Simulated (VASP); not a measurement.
# How long does r²SCAN take for BeCd2O?

The system is a crystal of composition BeCd2O. A run at the r²SCAN level (8 atoms, 10×10×2 k mesh) needed 21 min in VASP, with 1 MPI rank on an Intel Xeon.

Cell: 8 atoms, space group P4/nmm, edges of 3.052, 3.052 and 17.442 Å, angles of 90°, 20.31 Å³ per atom. Single points with forces and stress, computed with VASP 6.6.1. Settings: a 10×10×2 k mesh; no spin polarisation.

| Method | Basis | Gap (eV) | Pressure (GPa) | Largest force (eV/Å) | Wall time | Hardware |
| --- | --- | --- | --- | --- | --- | --- |
| PBE | PAW (Be, Cd, O), 600 eV | none | 0.1 | 0.012 | 4.1 min | 1 MPI rank, AMD EPYC (Zen 5) |
| r²SCAN | PAW (Be, Cd, O), 660 eV | none | −1.9 | 0.266 | 21 min | 1 MPI rank, Intel Xeon |

No ratio is drawn from the two times, since the runs differ in hardware and settings. The time of r²SCAN includes a first step with PBE, which took 5.9 min.

Each step of the r²SCAN run was launched with `mpirun -np 1 vasp_std > vasp.out`.

Times are wall-clock times, each measured once on a shared host, where other jobs can slow it. Results belong to these settings; their convergence is not shown here.
